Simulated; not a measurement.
# C8H22AlN: results and run times by method

C8H22AlN has 32 atoms, and is taken here with a charge of +1 and with spin multiplicity 2. A run at the B2PLYP/def2-TZVP level (448 basis functions) finished in 3.3 min, on 4 threads of an Arm Neoverse V1, building on an earlier run. Every run below took under five minutes.

Neighbour distances include: Al–N 2.10 Å, Al–C 2.00 to 2.01 Å, C–N 1.48 Å, C–C 1.54 Å. Single points, computed with an electronic-structure code. Settings: def2-TZVP (448 functions); unrestricted; no search from other starts. Each one ran with 4 threads of an Arm Neoverse V1.
- PBE-D4 (started from an earlier run): 24 s; energy −614.51909 hartree
- PBE0-D4: 79 s; energy −614.59571 hartree
- B2PLYP (14 frozen orbitals; started from an earlier run): 3.3 min; energy −614.64833 hartree

No ratio to PBE-D4 is drawn for PBE0-D4 or B2PLYP, because of different settings or a start from an earlier run.

The B2PLYP run was launched with `dft run in.yaml --threads 4 --pin off --events-out ev --progress --plain --max-ram 6963MiB`.

Times are wall-clock times, each measured once on a host shared with other jobs, which makes it rough. The program was a development build of December 2026, and later builds may differ in speed. The results hold for the settings shown, and need not be converged.
